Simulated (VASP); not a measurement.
What PBE and HSE06 cost for Pm

The system is a crystal of composition Pm. A run at the HSE06 level (1 atom, 6×6×6 k mesh) needed 2.0 h in VASP, with 1 MPI rank on an AMD EPYC (Zen 5).

Cell: 1 atom, space group Im-3m, edges of 3.966 Å, angles of 109.5°, 48.02 Å³ per atom. Single points with populations, run with VASP 6.6.1. Settings: a 6×6×6 k mesh; spin-polarised.

Method  Basis             Gap (eV)  Pressure (GPa)  Net moment (μB)  Wall time  Hardware                                                 Notes
PBE+U   PAW (Pm), 600 eV  none      −5.1            5.08             25 s       1 MPI rank, Intel Xeon Platinum 8481C (Sapphire Rapids)  U = 6 eV on Pm
HSE06   PAW (Pm), 520 eV  none      −4.9            5.58             2.0 h      1 MPI rank, AMD EPYC (Zen 5)

No ratio is drawn from the two times, since the runs differ in hardware and settings. The time of HSE06 includes a first step with PBE, which took 29 s.

Each step of the HSE06 run was launched with:
    mpirun -np 1 vasp_std > vasp.out

Each time is the wall time of a single run on a shared host, where other jobs can slow it. Some runs may not have reached the lowest state. Results belong to these settings; their convergence is not shown here.
